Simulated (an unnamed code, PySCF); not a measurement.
# The cost of calculations on C4H4Cl2F2

C4H4Cl2F2 (SMILES FC(F)(Cl)CC=CCl) has 12 atoms, and is taken here as neutral and with spin multiplicity 1. A run at the CCSD(T)/def2-SVP level (140 basis functions) needed 24 s in the unnamed code, on 4 threads of an Arm Neoverse V2.

Neighbour distances: C–Cl 1.73 to 1.81 Å, C–F 1.34 Å, C–C 1.34 to 1.52 Å, C–H 1.09 to 1.10 Å. Single points, computed with the unnamed code. Each one ran with 4 threads of an Arm Neoverse V2.

| Method | Basis | Energy (hartree) | Correlation energy (hartree) | HOMO–LUMO gap (eV) | Dipole (D) | Wall time | Notes |
| --- | --- | --- | --- | --- | --- | --- | --- |
| PBE0 | def2-SVPD (212 functions) | −1273.71116 | – | 7.13 | 1.96 | 5.4 s | also forces |
| MP2 | def2-TZVPP (326 functions) | −1273.34918 | −1.52330 | – | – | 8.1 s | 16 frozen orbitals |
| CCSD(T) | def2-SVP (140 functions) | −1272.35038 | −1.26407 | – | – | 24 s | 16 frozen orbitals |

No ratio to PBE0/def2-SVPD is drawn for MP2/def2-TZVPP or CCSD(T)/def2-SVP, since the runs differ in settings.

Another geometry was used too. Neighbour distances: C–Cl 1.72 to 1.79 Å, C–F 1.35 Å, C–C 1.32 to 1.52 Å, C–H 1.08 to 1.09 Å. NMR calculations with field gradients, computed with PySCF 2.14.0 (with in-house routines). Settings: density fitting. Each one ran with 1 thread of an Arm Neoverse V2.

| Method | Basis | Mean C shielding (ppm) | Mean H shielding (ppm) | HOMO–LUMO gap (eV) | Notes |
| --- | --- | --- | --- | --- | --- |
| BP86 | Sadlej pVTZ (244 functions) | 78.0 | 26.55 | 5.00 | continuum solvent, acetonitrile; also a triplet excitation |
| PBE0 | pcSseg-1 (170 functions) | 72.8 | 26.93 | 7.22 | also fields on a grid |

Another geometry was used too. Neighbour distances: C–Cl 1.72 to 1.79 Å, C–F 1.34 to 1.35 Å, C–C 1.32 to 1.52 Å, C–H 1.08 to 1.09 Å. Single point, run with the unnamed code. Settings: def2-SVP (140 functions); no search from other starts. r²SCAN-D4 took 1.6 s on 4 threads of an Arm Neoverse V2. Result: energy −1274.11587 hartree.

The CCSD(T)/def2-SVP run was launched with `dft run input.yaml --threads 4 --pin off --max-ram 7830MiB --events-out events.jsonl --progress --plain --runs-dir runs`.

Each time is the wall time of a single run on a host shared with other jobs, which makes it rough. The unnamed code was a development build of December 2026, and later builds may differ in speed. Unless noted, its times include a search for a lower state from other starts. Results belong to these settings; their convergence is not shown here.
